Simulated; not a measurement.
How long does CCSD(T) take for C2H5AlF2?

C2H5AlF2 (SMILES [CH3][AlH-]1[F+][CH]1F) has 10 atoms, and is taken here as neutral and with spin multiplicity 1. A run at the CCSD(T)/def2-SVP level (99 basis functions) took 12 s, on 2 threads of an Intel Xeon at 2.7 GHz.

Neighbour distances include: Al–F 1.93 Å, Al–C 1.95 to 1.99 Å, C–F 1.33 to 1.62 Å, Al–H 1.59 Å. Single points, run with an electronic-structure code. Hardware for each run: 2 threads of an Intel Xeon at 2.7 GHz.

Method   Basis                       Energy (hartree)  Correlation energy (hartree)  Wall time  Notes
MP2      def2-TZVPP (236 functions)  −520.46862        −0.92389                      6.0 s      9 frozen orbitals
CCSD(T)  def2-SVP (99 functions)     −519.89444        −0.77514                      12 s       9 frozen orbitals

No ratio is drawn from the two times, since the runs differ in settings.

Another geometry was used too. Neighbour distances include: Al–F 1.88 Å, Al–C 1.98 to 2.04 Å, C–F 1.34 to 1.55 Å, Al–H 1.53 Å. Single point, run with an electronic-structure code. Settings: def2-SVP (99 functions); no search from other starts. r²SCAN-D4 took 1.3 s on 2 threads of an Intel Xeon at 2.7 GHz. Result: energy −520.85919 hartree, HOMO–LUMO gap 6.01 eV.

The CCSD(T)/def2-SVP run was launched with:
    dft run input.yaml --threads 2 --pin off --max-ram 5220MiB --events-out events.jsonl --progress --plain --runs-dir runs

Each time is the wall time of a single run on a host shared with other jobs, which makes it rough. The program was a development build of December 2026, and later builds may differ in speed. Unless noted, its times include a search for a lower state from other starts. Results belong to these settings; their convergence is not shown here.
